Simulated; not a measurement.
# SiSbNS: results and run times by method

SiSbNS (SMILES [Si-2]1[N+]2=[S+][Sb]12) has 4 atoms, and is taken here as neutral and with spin multiplicity 1. A run at the r²SCAN-D4/def2-SVP level (76 basis functions) needed 2.7 s, on 1 thread of an Arm Neoverse V1. Every run below took under ten seconds.

Neighbour distances include: Sb–S 2.46 Å, Si–Sb 2.76 Å, Sb–N 2.47 Å, N–S 1.68 Å. Single points, run with an electronic-structure code. Hardware for each run: 1 thread of an Arm Neoverse V1.

| Method | Basis | Energy (hartree) | HOMO–LUMO gap (eV) | Wall time | Notes |
| --- | --- | --- | --- | --- | --- |
| r²SCAN-D4 | def2-SVP (76 functions) | −982.37481 | 0.93 | 2.7 s | no search from other starts; core potential |
| HF | STO-3G (50 functions) | −6983.79679 | – | 1.2 s |  |

No cost ratio is given, since the runs differ in settings.

The r²SCAN-D4/def2-SVP run was launched with `dft run input.yaml --threads 1 --pin off --max-ram 2610MiB --events-out events.jsonl --progress --plain --runs-dir runs`.

Each time is the wall time of a single run on a shared host, where other jobs can slow it. The times of the program are those of a development build of December 2026. Unless noted, its times include a search for a lower state from other starts. Results belong to these settings; their convergence is not shown here.
